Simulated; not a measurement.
# Timings for GeSiH2O: MP2 and CCSD(T)

GeSiH2O has 5 atoms, and is taken here with a charge of +1 and with spin multiplicity 2. A run at the CCSD(T)/def2-SVP level (74 basis functions) took 7.5 s, on 1 thread of an Intel Xeon 6975P-C (Granite Rapids). Every run below took under a minute.

Neighbour distances include: Ge–Si 2.34 Å, Si–O 1.61 Å, Ge–H 1.85 Å, Si–H 1.70 Å. Single points, run with an electronic-structure code. Settings: unrestricted. Each run used 1 thread of an Intel Xeon 6975P-C (Granite Rapids).

| Method | Basis | Energy (hartree) | Correlation energy (hartree) | Wall time | Notes |
| --- | --- | --- | --- | --- | --- |
| MP2 | def2-TZVPP (149 functions) | −2440.64287 | −0.55143 | 11 s | 15 frozen orbitals |
| CCSD(T) | def2-SVP (74 functions) | −2440.12122 | −0.50321 | 7.5 s | 15 frozen orbitals |

No ratio is drawn from the two times, since the runs differ in settings.

The CCSD(T)/def2-SVP run was launched with `dft run input.yaml --threads 1 --pin off --max-ram 2610MiB --events-out events.jsonl --progress --plain --runs-dir runs`.

Times are wall-clock times, each measured once on a host shared with other jobs, which makes it rough. The times of the program are those of a development build of December 2026. Unless noted, its times include a search for a lower state from other starts. The results hold for the settings shown, and need not be converged.
